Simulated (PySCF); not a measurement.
What PBE and CCSD(T) cost for GeBr3

GeBr3 has 4 atoms, and is taken here as neutral and with spin multiplicity 2. A run at the CCSD(T)/def2-SVP level (128 basis functions) needed 2.2 min in PySCF, on 2 threads of an Intel Xeon 6975P-C (Granite Rapids). Every run below took under five minutes.

Neighbour distances: Ge–Br 2.31 Å. Single points, computed with PySCF 2.14.0. Settings: unrestricted; density fitting. Hardware for each run: 2 threads of an Intel Xeon 6975P-C (Granite Rapids).

Method     Basis                       Energy (hartree)  Correlation energy (hartree)  Dipole (D)  Wall time  Notes
PBE-D4     def2-TZVPP (192 functions)  −9798.12077       –                             0.75        16 s
SVWN5      def2-TZVPP (192 functions)  −9785.81839       –                             0.72        11 s
r²SCAN-D4  def2-TZVPP (192 functions)  −9799.53397       –                             0.81        25 s
B3LYP-D4   def2-TZVPP (192 functions)  −9799.71976       –                             0.89        18 s
PBE0-D4    def2-TZVPP (192 functions)  −9798.43635       –                             0.86        2.8 min
ωB97M-V    def2-TZVPP (192 functions)  −9799.03821       –                             0.97        52 s
B2PLYP     def2-TZVPP (192 functions)  −9797.95906       –                             –           2.3 min    51 frozen orbitals
MP2        def2-TZVPP (192 functions)  −9793.43698       −0.69971                      –           57 s       51 frozen orbitals
CCSD(T)    def2-SVP (128 functions)    −9792.11987       −0.59930                      –           2.2 min    51 frozen orbitals

At the same numerical settings on the same kind of machine, r²SCAN-D4/def2-TZVPP took about 1.5 times as long as PBE-D4/def2-TZVPP, ωB97M-V/def2-TZVPP about 3.2 times and B2PLYP/def2-TZVPP about 8.5 times. No ratio to PBE-D4/def2-TZVPP is drawn for MP2/def2-TZVPP or CCSD(T)/def2-SVP, because of different settings or possibly different loads on the hosts.

The CCSD(T)/def2-SVP run was launched with:
    python input.py

Times are wall-clock times, each measured once on a shared host, where other jobs can slow it. The results hold for the settings shown, and need not be converged.
